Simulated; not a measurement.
# PoTe2 at 3 levels of theory: results, times and hardware

The system is a crystal of composition PoTe2. A run at the r²SCAN level (3 atoms, 8×8×8 k mesh) took 12 s, on 2 threads of an Arm Neoverse V1. Every run below took under a minute.

Cell: 3 atoms, space group Fm-3m, edges of 5.375 Å, angles of 60°, 36.61 Å³ per atom. Single points with forces, stress and populations, computed with an electronic-structure code. Settings: plane waves to 600 eV with PAW; an 8×8×8 k mesh; no spin polarisation. Each run used 2 threads of an Arm Neoverse V1.

| Method | Gap (eV) | Pressure (GPa) | Wall time | Notes |
| --- | --- | --- | --- | --- |
| LDA | none | −3.1 | 5.3 s |  |
| PBEsol | none | −2.2 | 5.5 s |  |
| r²SCAN | none | −0.4 | 12 s | also fields on a grid |

No ratio to LDA is drawn for r²SCAN, since the runs differ in settings.

The r²SCAN run was launched with `dft run input.yaml --threads 2 --pin off --max-ram 3072MiB --backend cpu --events-out ev --progress --plain --runs-dir out`.

Times are wall-clock times, each measured once on a host shared with other jobs, which makes it rough. The program was a development build of December 2026, and later builds may differ in speed. Results belong to these settings; their convergence is not shown here.
